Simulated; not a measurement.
# Y2Al3Si2: results and run times by method

The system is a crystal of composition Y2Al3Si2. A run at the r²SCAN level (7 atoms, 8×8×4 k mesh) took 19 s, on 1 thread of an Intel Xeon at 2.7 GHz. Every run below took under a minute.

Cell: 7 atoms, space group P4/mmm, edges of 3.981, 3.981 and 8.648 Å, angles of 90°, 19.58 Å³ per atom. Single points with forces and stress, run with an electronic-structure code. Settings: no spin polarisation. Hardware for each run: 1 thread of an Intel Xeon at 2.7 GHz.
- PBE (plane waves to 420 eV with PAW; 6×6×4 mesh): 5.7 s; no gap, pressure 0.0 GPa, largest force 0.023 eV/Å
- r²SCAN (plane waves to 500 eV with PAW; 8×8×4 mesh): 19 s; no gap, pressure −0.9 GPa, largest force 0.100 eV/Å

No cost ratio is given, since the runs differ in settings.

The r²SCAN run was launched with `dft run input.yaml --threads 1 --pin off --max-ram 2560MiB --backend cpu --events-out ev --progress --plain --runs-dir out`.

Times are wall-clock times, each measured once on a host shared with other jobs, which makes it rough. The program was a development build of December 2026, and later builds may differ in speed. Results belong to these settings; their convergence is not shown here.
